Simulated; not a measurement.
C2H4LiO2: results and run times by method

C2H4LiO2 (SMILES [Li][O][CH]CO) has 9 atoms, and is taken here as neutral and with spin multiplicity 2. A run at the r²SCAN-D4/def2-SVP level (85 basis functions) needed 3.9 s, on 2 threads of an Arm Neoverse V1. Every run below took under ten seconds.

Neighbour distances include: C–O 1.31 to 1.41 Å, C–C 1.50 Å, Li–O 1.61 Å, O–H 0.96 Å. Single points, run with an electronic-structure code. Settings: unrestricted. Hardware for each run: 2 threads of an Arm Neoverse V1.

Method     Basis                    Energy (hartree)  Wall time  Notes
r²SCAN-D4  def2-SVP (85 functions)  −236.24884        3.9 s      no search from other starts
HF         STO-3G (29 functions)    −232.12335        0.50 s

No ratio is drawn from the two times, since the runs differ in settings. ⟨S²⟩ of the unrestricted determinant reaches 1.24, against 0.75 for a pure spin state.

The r²SCAN-D4/def2-SVP run was launched with:
    dft run input.yaml --threads 2 --pin off --max-ram 4350MiB --events-out events.jsonl --progress --plain --runs-dir runs

Times are wall-clock times, each measured once on a shared host, where other jobs can slow it. The times of the program are those of a development build of December 2026. Unless noted, its times include a search for a lower state from other starts. Results belong to these settings; their convergence is not shown here.
